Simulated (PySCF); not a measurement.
# What revPBE and PBE0 cost for C4H7NOSi

C4H7NOSi (SMILES N#CC1CCO[SiH2]1) has 14 atoms, and is taken here as neutral and with spin multiplicity 1. A TDDFT calculation at the PBE0/def2-SVPD level (203 basis functions) needed 27 s in PySCF, on 1 thread of an Arm Neoverse V2. Every run below took under a minute.

Neighbour distances include: Si–O 1.63 Å, Si–C 1.93 Å, C–O 1.41 Å, C–N 1.15 Å. TDDFT calculation with polarisability and fields on a grid, computed with PySCF 2.14.0 (with in-house routines). Settings: def2-SVPD (203 functions); density fitting. PBE0 (6 singlets and 2 triplets) took 27 s on 1 thread of an Arm Neoverse V2. Result: lowest singlet excitation 6.84 eV, HOMO–LUMO gap 8.22 eV.

Neighbour distances include: Si–O 1.63 Å, Si–C 1.93 Å, C–O 1.41 Å, C–N 1.15 Å. NMR calculation, computed with PySCF 2.14.0 (with in-house routines). Settings: pcSseg-1 (161 functions); density fitting. revPBE took 21 s on 1 thread of an Arm Neoverse V2. Result: mean C shielding 121.2 ppm, mean H shielding 28.07 ppm, HOMO–LUMO gap 6.17 eV.

Times are wall-clock times, each measured once on a shared host, where other jobs can slow it. Results belong to these settings; their convergence is not shown here.
